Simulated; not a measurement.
# AlBH4OClF at 2 levels of theory: results, times and hardware

AlBH4OClF has 9 atoms, and is taken here as neutral and with spin multiplicity 1. A geometry optimisation at the B3LYP/def2-SVP level (98 basis functions) needed 57 s, on 2 threads of an Intel Xeon 6975P-C (Granite Rapids). Every run below took under a minute.

Neighbour distances at the start include: B–Cl 1.73 Å, Al–O 1.75 Å, B–F 1.36 Å, Al–H 1.58 to 1.59 Å. No bond of normal length joins BHClF and AlH3O, which come within 1.88 Å. Geometry optimisation, run with an electronic-structure code. Settings: 6-31G* (91 functions). PBE0-D4 took 31 s on 2 threads of an Arm Neoverse V2. Result: energy −904.60797 hartree, dipole 3.37 D.

Neighbour distances at the start include: B–Cl 1.77 Å, Al–O 1.72 Å, B–F 1.31 Å, Al–H 1.58 Å. No bond of normal length joins BHClF and AlH3O, which come within 1.87 Å. Geometry optimisation, run with an electronic-structure code. Settings: def2-SVP (98 functions). B3LYP took 57 s on 2 threads of an Intel Xeon 6975P-C (Granite Rapids). Result: energy −904.79901 hartree, dipole 5.09 D.

The B3LYP/def2-SVP run was launched with `dft run input.yaml --threads 2 --pin off --max-ram 3072MiB --backend cpu --events-out ev --progress --plain --runs-dir out`.

Times are wall-clock times, each measured once on a host shared with other jobs, which makes it rough. The times of the program are those of a development build of December 2026. Unless noted, its times include a search for a lower state from other starts. Results belong to these settings; their convergence is not shown here.
